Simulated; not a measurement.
CH6AlFOSi: results and run times by method

CH6AlFOSi (SMILES C[O][Al]([F])[SiH3]) has 11 atoms, and is taken here as neutral and with spin multiplicity 1. A run at the CCSD(T)/def2-TZVPP level (261 basis functions) finished in 2.5 min, on 4 threads of an Arm Neoverse V2.

Neighbour distances include: Al–Si 2.44 Å, Al–F 1.65 Å, Al–O 1.67 Å, C–O 1.40 Å. Single points, computed with an electronic-structure code. Each one ran with 4 threads of an Arm Neoverse V2.

Method        Basis                       Energy (hartree)  Correlation energy (hartree)  HOMO–LUMO gap (eV)  Dipole (D)  Wall time  Notes
LDA           def2-TZVPP (261 functions)  −745.14166        –                             4.72                –           1.2 s
BLYP-D4       def2-TZVPP (261 functions)  −748.90365        –                             4.81                –           2.1 s
B97M-V        def2-TZVPP (261 functions)  −748.73881        –                             5.16                –           8.5 s
r²SCAN-D4     def2-TZVPP (261 functions)  −748.77560        –                             5.27                2.18        4.6 s      also forces
CAM-B3LYP-D4  def2-TZVPP (261 functions)  −748.88345        –                             9.17                –           3.3 s
HSE06-D4      def2-TZVPP (261 functions)  −748.44840        –                             6.07                –           3.2 s
PBE0-D4       def2-TZVPP (261 functions)  −748.47170        –                             6.84                –           2.9 s
PBE-QIDH      def2-TZVPP (261 functions)  −748.26729        –                             –                   –           5.5 s      13 frozen orbitals
MP2           def2-QZVPP (491 functions)  −747.70844        −0.93226                      –                   –           19 s       13 frozen orbitals
RPA@PBE       def2-TZVPP (261 functions)  −748.10583        −1.42397                      –                   –           6.5 s      13 frozen orbitals
CCSD(T)       def2-TZVPP (261 functions)  −747.68413        −0.93507                      –                   –           2.5 min    13 frozen orbitals

On like hardware and at like settings, PBE-QIDH/def2-TZVPP took about 4.4 times as long as LDA/def2-TZVPP, RPA@PBE/def2-TZVPP about 5.2 times and CCSD(T)/def2-TZVPP about 120 times. No ratio to LDA/def2-TZVPP is drawn for r²SCAN-D4/def2-TZVPP or MP2/def2-QZVPP, since the runs differ in settings.

The CCSD(T)/def2-TZVPP run was launched with:
    dft run in.yaml --threads 4 --pin off --events-out ev --progress --plain --max-ram 10444MiB

Each time is the wall time of a single run on a shared host, where other jobs can slow it. The program was a development build of December 2026, and later builds may differ in speed. Unless noted, its times include a search for a lower state from other starts. Results belong to these settings; their convergence is not shown here.
